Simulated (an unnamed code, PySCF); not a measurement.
# What CCSD(T) cost for TaCl4F

TaCl4F (SMILES [F][Ta]([Cl])([Cl])([Cl])[Cl]) has 6 atoms, and is taken here as neutral and with spin multiplicity 1. A run at the CCSD(T)/def2-TZVPP level (255 basis functions) needed 6.9 min in the unnamed code, on 4 threads of an Arm Neoverse V2.

Neighbour distances: Ta–Cl 2.27 to 2.32 Å, Ta–F 1.85 Å. Single points, computed with the unnamed code. Settings: core potential. Hardware for each run: 4 threads of an Arm Neoverse V2.

| Method | Basis | Energy (hartree) | Correlation energy (hartree) | HOMO–LUMO gap (eV) | Dipole (D) | Wall time | Notes |
| --- | --- | --- | --- | --- | --- | --- | --- |
| LDA | def2-TZVPP (255 functions) | −1991.43460 | – | 3.49 | – | 1.7 s |  |
| revPBE-D4 | def2-TZVPP (255 functions) | −1997.80276 | – | 3.57 | – | 3.0 s |  |
| B97M-V | def2-TZVPP (255 functions) | −1997.59646 | – | 4.08 | – | 13 s |  |
| r²SCAN-D4 | def2-TZVPP (255 functions) | −1997.97937 | – | 3.94 | 0.56 | 8.0 s | also forces |
| HSE06-D4 | def2-TZVPP (255 functions) | −1997.35385 | – | 4.78 | – | 6.5 s |  |
| PBE0-D4 | def2-TZVPP (255 functions) | −1997.38931 | – | 5.56 | – | 6.0 s |  |
| r²SCAN0-D4 | def2-TZVPP (255 functions) | −1997.88772 | – | 5.83 | – | 11 s |  |
| B2PLYP | def2-TZVPP (255 functions) | −1997.41560 | – | – | – | 8.5 s | 21 frozen orbitals |
| MP2 | def2-QZVPP (418 functions) | −1995.86736 | −1.56888 | – | – | 19 s | 21 frozen orbitals |
| RPA@PBE | def2-TZVPP (255 functions) | −1996.31572 | −2.18119 | – | – | 9.0 s | 21 frozen orbitals |
| CCSD(T) | def2-TZVPP (255 functions) | −1995.75786 | −1.51586 | – | – | 6.9 min | 21 frozen orbitals |

At the same numerical settings on the same kind of machine, B2PLYP/def2-TZVPP took about 5.0 times as long as LDA/def2-TZVPP, RPA@PBE/def2-TZVPP about 5.3 times and CCSD(T)/def2-TZVPP about 250 times. No ratio to LDA/def2-TZVPP is drawn for r²SCAN-D4/def2-TZVPP or MP2/def2-QZVPP, since the runs differ in settings.

Another geometry was used too. Neighbour distances: Ta–Cl 2.27 to 2.32 Å, Ta–F 1.88 Å. Single points, computed with PySCF 2.14.0. Settings: density fitting; core potential. Each run used 2 threads of an Intel Xeon Platinum 8488C (Sapphire Rapids).

| Method | Basis | Energy (hartree) | Correlation energy (hartree) | HOMO–LUMO gap (eV) | Dipole (D) | Notes |
| --- | --- | --- | --- | --- | --- | --- |
| PBE-D4 | def2-TZVPP (255 functions) | −1997.30054 | – | 3.98 | 0.07 |  |
| r²SCAN-D4 | def2-TZVPP (255 functions) | −1997.98086 | – | 4.39 | 0.06 |  |
| B3LYP-D4 | def2-TZVPP (255 functions) | −1998.18198 | – | 5.59 | 0.15 |  |
| B2PLYP | def2-TZVPP (255 functions) | −1997.40743 | – | – | – | 22 frozen orbitals |
| MP2 | def2-TZVPP (255 functions) | −1995.62820 | −1.38484 | – | – | 22 frozen orbitals |
| CCSD(T) | def2-SVP (118 functions) | −1994.51333 | −1.05637 | – | – | 22 frozen orbitals |

The CCSD(T)/def2-TZVPP run was launched with `dft run in.yaml --threads 4 --pin off --events-out ev --progress --plain --max-ram 11315MiB`.

Each time is the wall time of a single run on a host shared with other jobs, which makes it rough. The times of the unnamed code are those of a development build of December 2026. Unless noted, its times include a search for a lower state from other starts. Results belong to these settings; their convergence is not shown here.
